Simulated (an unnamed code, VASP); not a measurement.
# In5Sn2Sb5: PBEsol and HSE06

The system is an interface cell of composition In5Sn2Sb5. A run at the HSE06 level (12 atoms, 4×3×1 k mesh) took 23 s in the unnamed code, on one NVIDIA H100 GPU and 4 threads of an AMD EPYC 7R13 (Zen 3).

Cell: 12 atoms, edges of 4.624, 6.540 and 13.842 Å, angles of 90°. Single point with forces, populations and analysis of states, run with the unnamed code. Settings: plane waves to 420 eV with PAW; a 4×3×1 k mesh; no spin polarisation. HSE06 took 23 s on one NVIDIA H100 GPU and 4 threads of an AMD EPYC 7R13 (Zen 3). Result: gap 0.18 eV, largest force 0.081 eV/Å.

Another structure of this composition: 12 atoms, edges of 4.624, 6.540 and 13.812 Å, angles of 90°. Single point with forces and stress, run with VASP 6.6.1. Settings: plane waves to 400 eV with PAW (In_d, Sb, Sn_d); a 6×4×2 k mesh; no spin polarisation; PBEsol. Result: gap 0.06 eV, largest force 0.284 eV/Å.

The HSE06 run was launched with `dft run in.yaml --threads 4 --pin off --max-ram 42750MiB --runs-dir r --events-out ev --progress --plain --backend cuda --devices 0, --max-vram 37GiB`.

Times are wall-clock times, each measured once on a shared host, where other jobs can slow it. Other jobs may have used the GPU too. The times of the unnamed code are those of a development build of December 2026. Gaps lie between the cell's highest filled and lowest empty level on the k mesh. The results hold for the settings shown, and need not be converged.
